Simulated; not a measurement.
# How long does MP2 take for C4H14NiSe2?

C4H14NiSe2 has 21 atoms, and is taken here as neutral and with spin multiplicity 3, which need not be its ground state. A run at the MP2/def2-SVP level (221 basis functions) took 17 s, on 4 threads of an Intel Xeon Platinum 8488C (Sapphire Rapids), building on an earlier run. Every run below took under a minute.

Neighbour distances: Ni–Se 2.34 to 2.36 Å, C–Se 1.96 to 1.98 Å, Ni–H 1.56 to 1.57 Å, C–H 1.11 Å. Single points, run with an electronic-structure code. Settings: unrestricted; no search from other starts; started from an earlier run. Hardware for each run: 4 threads of an Intel Xeon Platinum 8488C (Sapphire Rapids).

| Method | Basis | Energy (hartree) | Correlation energy (hartree) | Wall time | Notes |
| --- | --- | --- | --- | --- | --- |
| PBE-D4 | def2-TZVP (349 functions) | −6471.15137 | – | 9.0 s |  |
| revPBE-D4 | def2-TZVP (349 functions) | −6471.83764 | – | 9.5 s |  |
| r²SCAN-D4 | def2-TZVP (349 functions) | −6472.18976 | – | 20 s |  |
| CAM-B3LYP-D4 | def2-TZVP (349 functions) | −6472.55446 | – | 36 s |  |
| PBE0-D4 | def2-TZVP (349 functions) | −6471.31050 | – | 45 s |  |
| r²SCANh-D4 | def2-TZVP (349 functions) | −6472.14890 | – | 48 s |  |
| PBE-QIDH | def2-TZVP (349 functions) | −6470.42481 | – | 57 s | 27 frozen orbitals |
| MP2 | def2-SVP (221 functions) | −6466.60402 | −1.44858 | 17 s | 27 frozen orbitals |

No ratio to PBE-D4/def2-TZVP is drawn for the higher levels, because of different settings or a start from an earlier run.

The MP2/def2-SVP run was launched with `dft run in.yaml --threads 4 --pin off --events-out ev --progress --plain --max-ram 8704MiB`.

Times are wall-clock times, each measured once on a shared host, where other jobs can slow it. The times of the program are those of a development build of December 2026. The results hold for the settings shown, and need not be converged.
